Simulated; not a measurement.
NH3O at 12 levels of theory: results, times and hardware

NH3O has 5 atoms, and is taken here as neutral and with spin multiplicity 3, which need not be its ground state. A run at the CCSDT(Q)/cc-pVDZ level (43 basis functions) finished in 44 s, on 1 thread of an Intel Xeon Platinum 8488C (Sapphire Rapids). Every run below took under a minute.

Neighbour distances: O–H 1.15 Å, N–H 1.01 Å. No bond of normal length joins NH2 and HO, which come within 1.41 Å. The geometry need not be a minimum. Single points, run with an electronic-structure code. Hardware for each run: 1 thread of an Intel Xeon Platinum 8488C (Sapphire Rapids).

Method         Basis                   Energy (hartree)  Correlation energy (hartree)  Dipole (D)  Wall time  Notes
PBE            cc-pVDZ (43 functions)  −131.46010        –                             –           4.4 s      unrestricted
r²SCAN         cc-pVDZ (43 functions)  −131.54745        –                             3.28        15 s       unrestricted; also forces
HF             cc-pVDZ (43 functions)  −130.93530        –                             –           2.0 s      unrestricted
B3LYP          cc-pVDZ (43 functions)  −131.61226        –                             –           4.3 s      unrestricted
BHLYP          cc-pVDZ (43 functions)  −131.54395        –                             –           1.8 s      unrestricted
HSE06          cc-pVDZ (43 functions)  −131.45947        –                             –           4.5 s      unrestricted
B2PLYP         cc-pVDZ (43 functions)  −131.48474        –                             –           3.5 s      2 frozen orbitals; unrestricted
MP2            STO-3G (13 functions)   −129.23863        −0.05317                      –           0.15 s     2 frozen orbitals; unrestricted
RPA@PBE        cc-pVDZ (43 functions)  −131.44907        −0.54982                      –           8.0 s      2 frozen orbitals; unrestricted
MRCISD+Q(4,4)  cc-pVDZ (43 functions)  −131.27861        –                             –           2.2 s      frozen core; restricted open-shell
CCSD(T)        cc-pVDZ (43 functions)  −131.28144        −0.34615                      –           15 s       2 frozen orbitals; unrestricted; also forces
CCSDT(Q)       cc-pVDZ (43 functions)  −131.28290        −0.34760                      –           44 s       2 frozen orbitals; unrestricted

No ratio to PBE/cc-pVDZ is drawn for the higher levels, because of different settings or searches for a lower state. CCSDT(Q)/cc-pVDZ lies 1.46 millihartree below CCSD(T)/cc-pVDZ.

The CCSDT(Q)/cc-pVDZ run was launched with:
    dft run in.yaml --threads 1 --pin off --events-out ev --progress --plain --max-ram 2393MiB

Times are wall-clock times, each measured once on a host shared with other jobs, which makes it rough. The times of the program are those of a development build of December 2026. Unless noted, its times include a search for a lower state from other starts. The results hold for the settings shown, and need not be converged.
